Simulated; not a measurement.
# What PBE and r²SCAN cost for RuF3

The system is a crystal of composition RuF3. A run at the r²SCAN level (4 atoms, 8×8×8 k mesh) took 2.2 min, on 2 threads of an Arm Neoverse V2. Every run below took under five minutes.

Cell: 4 atoms, space group Pm-3m, edges of 4.028 Å, angles of 90°, 16.34 Å³ per atom. Single points with forces, stress and populations, run with an electronic-structure code. Settings: an 8×8×8 k mesh; spin-polarised. Each run used 2 threads of an Arm Neoverse V2.

| Method | Basis | Gap (eV) | Pressure (GPa) | Net moment (μB) | Wall time | Notes |
| --- | --- | --- | --- | --- | --- | --- |
| PBE | PAW, 420 eV | none | 0.0 | 1.94 | 10 s |  |
| r²SCAN | PAW, 500 eV | none | −5.5 | 1.09 | 2.2 min | also fields on a grid |

No cost ratio is given, since the runs differ in settings.

The r²SCAN run was launched with `dft run input.yaml --threads 2 --pin off --max-ram 2662MiB --backend cpu --events-out ev --progress --plain --runs-dir out`.

Times are wall-clock times, each measured once on a shared host, where other jobs can slow it. The times of the program are those of a development build of December 2026. With spin, its times can include a search for a lower state. The results hold for the settings shown, and need not be converged.
